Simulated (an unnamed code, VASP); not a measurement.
# How long does HSE06 take for SrSi23HO48?

The system is a supercell of composition SrSi23HO48 with a charge of −1 per cell. A run at the HSE06 level (73 atoms, 1×1×1 k mesh) needed 12 min in VASP, on one NVIDIA H100 GPU and 4 MPI ranks on an AMD EPYC 7R13 (Zen 3).

Cell: 73 atoms, edges of 10.042, 10.042 and 11.019 Å, angles of 90°, 90° and 120°, 13.18 Å³ per atom. Single points with forces and stress, run with VASP 6.6.1. Settings: a 1×1×1 k mesh; no spin polarisation.
- PBE (plane waves to 520 eV with PAW (H, O, Si, Sr_sv)): 8.4 min with 1 MPI rank on an Intel Xeon; largest force 0.124 eV/Å
- r²SCAN (plane waves to 580 eV with PAW (H, O, Si, Sr_sv)): 24 min with 1 MPI rank on an Intel Xeon; largest force 0.506 eV/Å
- HSE06 (plane waves to 520 eV with PAW (H, O, Si, Sr_sv); PRECFOCK = Fast; also fields on a grid): 12 min on one NVIDIA H100 GPU and 4 MPI ranks on an AMD EPYC 7R13 (Zen 3); largest force 0.624 eV/Å

No ratio to PBE is drawn for r²SCAN or HSE06, since the runs differ in hardware or settings. The times of r²SCAN and HSE06 include a first step with PBE, which took 8.3 min and 3.3 min. A busy host probably lengthened the run of HSE06.

The cell is the same as above. Single points with forces, run with the unnamed code. Settings: a 1×1×1 k mesh; no spin polarisation. Each run used 8 threads of an Intel Xeon Platinum 8488C (Sapphire Rapids).
- PBE (plane waves to 420 eV with PAW (an earlier set); started from an earlier run): gap 4.34 eV, largest force 0.022 eV/Å
- r²SCAN (plane waves to 500 eV with PAW (an earlier set)): gap 4.92 eV, largest force 0.549 eV/Å
- HSE06 (plane waves to 420 eV with PAW (an earlier set); started from an earlier run; also populations and analysis of states): gap 6.06 eV, largest force 0.713 eV/Å

No ratio to PBE is drawn for r²SCAN or HSE06, since the runs differ in settings. The gap is 1.72 eV wider with HSE06 than with PBE.

Each step of the HSE06 (VASP) run was launched with `mpirun -np 4 vasp_gam > vasp.out`.

Each time is the wall time of a single run on a host shared with other jobs, which makes it rough. Other jobs may have used the GPU too. Gaps lie between the cell's highest filled and lowest empty level on the k mesh. The 1×1×1 mesh is coarse, and a denser one would cost more. The results hold for the settings shown, and need not be converged.
